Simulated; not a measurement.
# C3H5ClGeN2: results and run times by method

C3H5ClGeN2 (SMILES Clc1c[c]([GeH3])n[nH]1) has 12 atoms, and is taken here as neutral and with spin multiplicity 1. A run at the r²SCAN-D4/def2-SVP level (145 basis functions) needed 6.6 s, on 2 threads of an Intel Xeon at 2.5 GHz (Skylake/Cascade Lake). Every run below took under ten seconds.

Neighbour distances include: Ge–C 1.93 Å, C–Cl 1.71 Å, N–N 1.33 Å, C–N 1.32 to 1.35 Å. Single points, computed with an electronic-structure code. Each run used 2 threads of an Intel Xeon at 2.5 GHz (Skylake/Cascade Lake).

| Method | Basis | Energy (hartree) | HOMO–LUMO gap (eV) | Wall time | Notes |
| --- | --- | --- | --- | --- | --- |
| r²SCAN-D4 | def2-SVP (145 functions) | −2763.26723 | 5.59 | 6.6 s | no search from other starts |
| HF | STO-3G (57 functions) | −2728.92365 | – | 1.4 s |  |

No cost ratio is given, since the runs differ in settings.

The r²SCAN-D4/def2-SVP run was launched with `dft run input.yaml --threads 2 --pin off --max-ram 5220MiB --events-out events.jsonl --progress --plain --runs-dir runs`.

Each time is the wall time of a single run on a shared host, where other jobs can slow it. The program was a development build of December 2026, and later builds may differ in speed. Unless noted, its times include a search for a lower state from other starts. Results belong to these settings; their convergence is not shown here.
